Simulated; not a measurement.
# HfN at 2 levels of theory: results, times and hardware

The system is a periodic cell of composition HfN. A run at the r²SCAN level (32 atoms, 2×2×2 k mesh) finished in 7.9 s, on 8 threads of an Arm Neoverse V1. Every run below took under a minute.

Cell: 32 atoms, space group Fm-3m, edges of 7.877 Å, angles of 109.5°, 11.76 Å³ per atom. Single points with forces and stress, computed with an electronic-structure code. Settings: no spin polarisation.
- PBE (plane waves to 420 eV with PAW (an earlier set); 4×4×4 mesh): 14 s on one NVIDIA H100 GPU and 2 threads of an AMD EPYC 7R13 (Zen 3); no gap, pressure 0.1 GPa
- r²SCAN (plane waves to 500 eV with PAW (an earlier set); 2×2×2 mesh): 7.9 s on 8 threads of an Arm Neoverse V1; no gap, pressure −3.4 GPa
- r²SCAN (plane waves to 500 eV with PAW (an earlier set); 2×2×2 mesh): 13 s on one NVIDIA H100 GPU and 2 threads of an AMD EPYC 7R13 (Zen 3); no gap, pressure −3.4 GPa

No ratio to PBE is drawn for r²SCAN (CPU) or r²SCAN (GPU), since the runs differ in hardware or settings.

The r²SCAN (CPU) run was launched with `dft run input.yaml --threads 8 --pin off --max-ram 18841MiB --backend cpu --events-out ev --progress --plain --runs-dir out`.

Times are wall-clock times, each measured once on a shared host, where other jobs can slow it. Other jobs may have used the GPU too. The times of the program are those of a development build of December 2026. The 2×2×2 mesh is coarse, and a denser one would cost more. Results belong to these settings; their convergence is not shown here.
